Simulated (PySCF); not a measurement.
# C2H3BrLi at 6 levels of theory: results, times and hardware

C2H3BrLi has 7 atoms, and is taken here with a charge of +1 and with spin multiplicity 1. A run at the HSE06/def2-TZVP level (142 basis functions) finished in 15 s in PySCF, on 1 thread of an Arm Neoverse N1.

Neighbour distances: C–Br 1.92 Å, Li–Br 2.41 Å, C–C 1.33 Å, C–H 1.09 to 1.10 Å. Single points, computed with PySCF 2.14.0 (with in-house routines). Settings: def2-TZVP (142 functions); density fitting. Each run used 1 thread of an Arm Neoverse N1.

| Method | Energy (hartree) | HOMO–LUMO gap (eV) | Wall time |
| --- | --- | --- | --- |
| BLYP-D3(BJ) | −2659.49155 | 4.97 | 13 s |
| BP86-D3(BJ) | −2659.76716 | 5.31 | 14 s |
| TPSS-D3(BJ) | −2659.42783 | 5.45 | 19 s |
| HSE06 | −2659.06575 | 6.33 | 15 s |
| LC-ωPBE | −2659.06070 | 11.03 | 14 s |
| PBE0-D3(BJ) | −2659.07988 | 7.04 | 6.4 s |

At the same numerical settings on the same kind of machine, PBE0-D3(BJ) took about 0.49 times as long as BLYP-D3(BJ). A ratio under one can come from fewer iterations or a quieter host. No ratio to BLYP-D3(BJ) is drawn for TPSS-D3(BJ), since the runs differ in settings.

Each time is the wall time of a single run on a shared host, where other jobs can slow it. Results belong to these settings; their convergence is not shown here.
